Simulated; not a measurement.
What LDA and CCSD(T) cost for GePH4OBr

GePH4OBr (SMILES [OH][GeH]([PH2])[Br]) has 8 atoms, and is taken here as neutral and with spin multiplicity 1. A run at the CCSD(T)/def2-TZVPP level (225 basis functions) finished in 3.9 min, on 4 threads of an Arm Neoverse V1. Every run below took under five minutes.

Neighbour distances include: Ge–Br 2.32 Å, Ge–P 2.30 Å, Ge–O 1.77 Å, Ge–H 1.54 Å. Single points, computed with an electronic-structure code. Each one ran with 4 threads of an Arm Neoverse V1.

Method      Basis                         Energy (hartree)  Correlation energy (hartree)  HOMO–LUMO gap (eV)  Dipole (D)  Wall time  Notes
LDA         def2-TZVPP (225 functions)    −5061.72698       –                             5.04                –           1.5 s
BLYP-D4     def2-TZVPP (225 functions)    −5070.34158       –                             5.08                –           2.5 s
B97M-V      def2-TZVPP (225 functions)    −5069.30639       –                             5.82                –           13 s
r²SCAN-D4   def2-TZVPP (225 functions)    −5070.18254       –                             5.70                2.06        6.0 s      also forces
HF          ANO-RCC-VTZP (206 functions)  −5120.49257       –                             –                   2.31        14 s       also forces
HSE06-D4    def2-TZVPP (225 functions)    −5069.49768       –                             6.46                –           4.8 s
PBE0-D4     def2-TZVPP (225 functions)    −5069.50335       –                             7.23                –           4.1 s
r²SCAN0-D4  def2-TZVPP (225 functions)    −5070.14641       –                             7.54                –           7.0 s
B2PLYP      def2-TZVPP (225 functions)    −5069.34046       –                             –                   –           7.5 s      24 frozen orbitals
MP2         def2-QZVPP (425 functions)    −5067.48755       −1.54007                      –                   –           30 s       24 frozen orbitals
RPA@PBE     def2-TZVPP (225 functions)    −5067.22259       −1.45270                      –                   –           6.5 s      24 frozen orbitals
CCSD(T)     def2-TZVPP (225 functions)    −5066.83322       −0.99042                      –                   –           3.9 min    24 frozen orbitals

On like hardware and at like settings, B2PLYP/def2-TZVPP took about 5.0 times as long as LDA/def2-TZVPP, RPA@PBE/def2-TZVPP about 4.3 times and CCSD(T)/def2-TZVPP about 160 times. No ratio to LDA/def2-TZVPP is drawn for r²SCAN-D4/def2-TZVPP or MP2/def2-QZVPP, since the runs differ in settings.

The CCSD(T)/def2-TZVPP run was launched with:
    dft run in.yaml --threads 4 --pin off --events-out ev --progress --plain --max-ram 10444MiB

Times are wall-clock times, each measured once on a shared host, where other jobs can slow it. The times of the program are those of a development build of December 2026. Unless noted, its times include a search for a lower state from other starts. Results belong to these settings; their convergence is not shown here.
